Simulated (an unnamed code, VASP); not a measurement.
# What r²SCAN cost for Ge2SiSb4

The system is a crystal of composition Ge2SiSb4. A relaxation of cell and atoms at the r²SCAN+rVV10 level (7 atoms, 6×6×6 k mesh) finished in 2.1 min in the unnamed code, on 4 threads of an Arm Neoverse V1.

Starting cell: 7 atoms, space group I-42m, edges of 7.128 Å, angles of 131.9°, 131.9° and 70.4°, 28.12 Å³ per atom. Relaxation of cell and atoms, run with the unnamed code. Settings: plane waves to 500 eV with PAW; a 6×6×6 k mesh; no spin polarisation. r²SCAN+rVV10 took 2.1 min on 4 threads of an Arm Neoverse V1. Result: relaxed volume 28.61 Å³/atom, no gap.

The cell is the same as at the start above. Single point with forces, stress and fields on a grid, run with VASP 6.6.1. Settings: plane waves to 500 eV with PAW (Ge_d, Sb, Si); a 6×6×6 k mesh; no spin polarisation; PBEsol. Result: no gap, pressure 0.2 GPa, largest force 0.055 eV/Å.

The r²SCAN+rVV10 run was launched with `dft run input.yaml --threads 4 --pin off --max-ram 4608MiB --backend cpu --events-out ev --progress --plain --runs-dir out`.

Times are wall-clock times, each measured once on a host shared with other jobs, which makes it rough. The unnamed code was a development build of December 2026, and later builds may differ in speed. The results hold for the settings shown, and need not be converged.
